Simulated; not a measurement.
CH4AlGe: results and run times by method

CH4AlGe (SMILES [CH3][Ge][AlH]) has 7 atoms, and is taken here as neutral and with spin multiplicity 2. A run at the CCSD(T)/def2-SVP level (84 basis functions) needed 56 s, on 1 thread of an AMD EPYC (Zen 3). Every run below took under five minutes.

Neighbour distances: Al–Ge 2.42 Å, Ge–C 2.03 Å, Al–H 1.61 Å, C–H 1.10 Å. Single points, run with an electronic-structure code. Settings: unrestricted. Hardware for each run: 1 thread of an AMD EPYC (Zen 3).

Method   Basis                       Energy (hartree)  Correlation energy (hartree)  Wall time  Notes
MP2      def2-TZVPP (177 functions)  −2357.90695       −0.46161                      95 s       15 frozen orbitals
CCSD(T)  def2-SVP (84 functions)     −2357.50710       −0.45549                      56 s       15 frozen orbitals

No ratio is drawn from the two times, since the runs differ in settings. ⟨S²⟩ of the unrestricted determinant reaches 1.34, against 0.75 for a pure spin state. The T1 diagnostic reaches 0.059, so coupled cluster is less dependable here than usual.

Another geometry was used too. Neighbour distances: Al–Ge 2.36 Å, Ge–C 2.06 Å, Al–H 1.62 Å, C–H 1.09 Å. Single point, computed with an electronic-structure code. Settings: def2-SVP (84 functions); unrestricted; no search from other starts. r²SCAN-D4 took 11 s on 1 thread of an AMD EPYC (Zen 3). Result: energy −2359.45007 hartree.

The CCSD(T)/def2-SVP run was launched with:
    dft run input.yaml --threads 1 --pin off --max-ram 2610MiB --events-out events.jsonl --progress --plain --runs-dir runs

Each time is the wall time of a single run on a shared host, where other jobs can slow it. The times of the program are those of a development build of December 2026. Unless noted, its times include a search for a lower state from other starts. The results hold for the settings shown, and need not be converged.
